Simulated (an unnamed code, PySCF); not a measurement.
How long does CCSD(T) take for C4H11B?

C4H11B (SMILES CCBCC) has 16 atoms, and is taken here as neutral and with spin multiplicity 1. A run at the CCSD(T)/def2-TZVPP level (309 basis functions) took 20 min in the unnamed code, on 4 threads of an AMD EPYC.

Neighbour distances: C–C 1.52 Å, B–C 1.56 Å, C–H 1.09 to 1.11 Å, B–H 1.21 Å. Single points, run with the unnamed code. Hardware for each run: 4 threads of an AMD EPYC.

Method        Basis                       Energy (hartree)  Correlation energy (hartree)  HOMO–LUMO gap (eV)  Dipole (D)  Wall time  Notes
BLYP-D4       def2-TZVPP (309 functions)  −183.85865        –                             5.28                –           9.5 s
revPBE-D4     def2-TZVPP (309 functions)  −183.92934        –                             5.29                –           11 s
B97M-V        def2-TZVPP (309 functions)  −183.97526        –                             5.96                –           24 s
r²SCAN-D4     def2-TZVPP (309 functions)  −183.83632        –                             5.89                0.60        15 s       also forces
CAM-B3LYP-D4  def2-TZVPP (309 functions)  −183.85120        –                             10.11               –           13 s
HSE06-D4      def2-TZVPP (309 functions)  −183.71390        –                             6.80                –           12 s
PBE0-D4       def2-TZVPP (309 functions)  −183.72719        –                             7.59                –           14 s
B2PLYP        def2-TZVPP (309 functions)  −183.77037        –                             –                   –           26 s       5 frozen orbitals
MP2           def2-QZVPP (615 functions)  −183.49359        −0.85969                      –                   –           1.7 min    5 frozen orbitals
RPA@PBE       def2-TZVPP (309 functions)  −183.98562        −1.40547                      –                   –           13 s       5 frozen orbitals
CCSD(T)       def2-TZVPP (309 functions)  −183.52993        −0.90492                      –                   –           20 min     5 frozen orbitals

With matching settings and hardware, B2PLYP/def2-TZVPP took about 1.1 times as long as B97M-V/def2-TZVPP, RPA@PBE/def2-TZVPP about 0.55 times and CCSD(T)/def2-TZVPP about 52 times. A ratio under one can come from fewer iterations or a quieter host. No ratio to B97M-V/def2-TZVPP is drawn for PBE0-D4/def2-TZVPP or MP2/def2-QZVPP, because of different settings or possibly different loads on the hosts.

Another geometry was used too. Neighbour distances: C–C 1.54 Å, B–C 1.57 Å, C–H 1.10 Å, B–H 1.22 Å. NMR calculations, computed with PySCF 2.14.0 (with in-house routines). Settings: pcSseg-1 (140 functions); density fitting. Hardware for each run: 1 thread of an Arm Neoverse V1.

Method  Mean C shielding (ppm)  Mean H shielding (ppm)  HOMO–LUMO gap (eV)  Notes
KT2     169.3                   29.53                   5.05
PBE0    171.3                   29.65                   7.44                also field gradients and fields on a grid

The CCSD(T)/def2-TZVPP run was launched with:
    dft run in.yaml --threads 4 --pin off --events-out ev --progress --plain --max-ram 10444MiB

Times are wall-clock times, each measured once on a host shared with other jobs, which makes it rough. The unnamed code was a development build of December 2026, and later builds may differ in speed. Unless noted, its times include a search for a lower state from other starts. Results belong to these settings; their convergence is not shown here.
